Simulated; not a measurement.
What LDA and r²SCAN cost for Ta6SiN6

The system is a supercell of composition Ta6SiN6. A run at the r²SCAN level (13 atoms, 4×4×3 k mesh) took 4.5 s, on 8 threads of an Intel Xeon at 2.7 GHz. Every run below took under a minute.

Cell: 13 atoms, edges of 5.178, 5.178 and 5.792 Å, angles of 90°, 90° and 120°, 10.35 Å³ per atom. Single points with forces, computed with an electronic-structure code. Settings: no spin polarisation. Hardware for each run: 8 threads of an Intel Xeon at 2.7 GHz.

Method  Basis                         k mesh  Gap (eV)  Largest force (eV/Å)  Wall time
LDA     PAW (an earlier set), 420 eV  4×4×3   none      0.195                 2.5 s
PBEsol  PAW (an earlier set), 420 eV  7×7×6   none      0.099                 11 s
r²SCAN  PAW (an earlier set), 500 eV  4×4×3   none      0.502                 4.5 s

No ratio to LDA is drawn for r²SCAN, since the runs differ in settings.

The r²SCAN run was launched with:
    dft run input.yaml --threads 8 --pin off --max-ram 19783MiB --backend cpu --events-out ev --progress --plain --runs-dir out

Times are wall-clock times, each measured once on a shared host, where other jobs can slow it. The times of the program are those of a development build of December 2026. The results hold for the settings shown, and need not be converged.
